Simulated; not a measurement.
# MgGa: results and run times by method

The system is a crystal of composition MgGa. A run at the r²SCAN level (2 atoms, 6×6×6 k mesh) needed 1.8 s, on 4 threads of an Arm Neoverse V1. Every run below took under a minute.

Cell: 2 atoms, space group R-3m, edges of 4.807 Å, angles of 38.3°, 19.13 Å³ per atom. Single points with forces and stress, computed with an electronic-structure code. Settings: no spin polarisation.
- LDA (plane waves to 420 eV with PAW; 18×18×18 mesh): 30 s on 1 thread of an Arm Neoverse N1; no gap, pressure −2.3 GPa
- PBE (plane waves to 420 eV with PAW; 12×12×12 mesh; also Bader charges and fields on a grid): 16 s on 1 thread of an Arm Neoverse V2; no gap, pressure 1.8 GPa
- r²SCAN (plane waves to 500 eV with PAW; 6×6×6 mesh): 1.8 s on 4 threads of an Arm Neoverse V1; no gap, pressure −0.4 GPa

No ratio to PBE is drawn for r²SCAN, since the runs differ in hardware and settings.

The starting cell is the same as above. Relaxation of cell and atoms, run with an electronic-structure code. Further output: fields on a grid. Settings: plane waves to 500 eV with PAW; a 15×15×15 k mesh; no spin polarisation. r²SCAN took 33 s on 4 threads of an Arm Neoverse V1. Result: relaxed volume 19.18 Å³/atom, no gap.

The r²SCAN (single point) run was launched with `dft run input.yaml --threads 4 --pin off --max-ram 9216MiB --backend cpu --events-out ev --progress --plain --runs-dir out`.

Times are wall-clock times, each measured once on a shared host, where other jobs can slow it. The program was a development build of December 2026, and later builds may differ in speed. Results belong to these settings; their convergence is not shown here.
